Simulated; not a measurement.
Sc3Te at 2 levels of theory: results, times and hardware

The system is a crystal of composition Sc3Te. A relaxation of cell and atoms at the r²SCAN level (8 atoms, 6×6×8 k mesh) took 3.2 min, on 1 thread of an Arm Neoverse V2. Every run below took under five minutes.

Starting cell: 8 atoms, space group P6_3/mmc, edges of 6.362, 6.362 and 5.104 Å, angles of 90°, 90° and 120°, 22.36 Å³ per atom. Relaxations of cell and atoms, run with an electronic-structure code. Settings: a 6×6×8 k mesh; no spin polarisation.

Method  Basis        Relaxed volume (Å³/atom)  Gap (eV)  Wall time  Hardware                                             Notes
PBE     PAW, 420 eV  22.41                     none      2.0 min    1 thread, Intel Xeon Platinum 8259CL (Cascade Lake)
r²SCAN  PAW, 500 eV  22.18                     none      3.2 min    1 thread, Arm Neoverse V2                            also fields on a grid

No ratio is drawn from the two times, since the runs differ in hardware and settings.

The r²SCAN run was launched with:
    dft run input.yaml --threads 1 --pin off --max-ram 3072MiB --backend cpu --events-out ev --progress --plain --runs-dir out

Times are wall-clock times, each measured once on a shared host, where other jobs can slow it. The times of the program are those of a development build of December 2026. Results belong to these settings; their convergence is not shown here.
